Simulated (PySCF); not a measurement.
# C3H9AcO3 at 4 levels of theory: results, times and hardware

C3H9AcO3 has 16 atoms, and is taken here as neutral and with spin multiplicity 1. A run at the PBE0 level (216 basis functions) needed 18 s in PySCF, on 4 threads of an Intel Xeon 6975P-C (Granite Rapids), building on an earlier run. Every run below took under a minute.

Neighbour distances: Ac–O 2.26 Å, C–O 1.39 Å, C–H 1.11 Å. Single points with forces, run with PySCF 2.14.0. Settings: Ac Stuttgart RSC 1997 with ECP60, O def2-SVP, C def2-SVP, H def2-SVP (216 functions); density fitting; started from an earlier run. Each run used 4 threads of an Intel Xeon 6975P-C (Granite Rapids).

| Method | Energy (hartree) | HOMO–LUMO gap (eV) | Dipole (D) | Wall time |
| --- | --- | --- | --- | --- |
| TPSS | −720.85392 | 3.54 | 0.04 | 29 s |
| HF | −717.55179 | 10.64 | 0.04 | 7.9 s |
| CAM-B3LYP | −720.75997 | 7.36 | 0.04 | 22 s |
| PBE0 | −720.52019 | 5.34 | 0.04 | 18 s |

No ratio to TPSS is drawn for CAM-B3LYP or PBE0, because of a start from an earlier run.

The PBE0 run was launched with `OMP_NUM_THREADS=4 python run.py`.

Times are wall-clock times, each measured once on a host shared with other jobs, which makes it rough. Results belong to these settings; their convergence is not shown here.
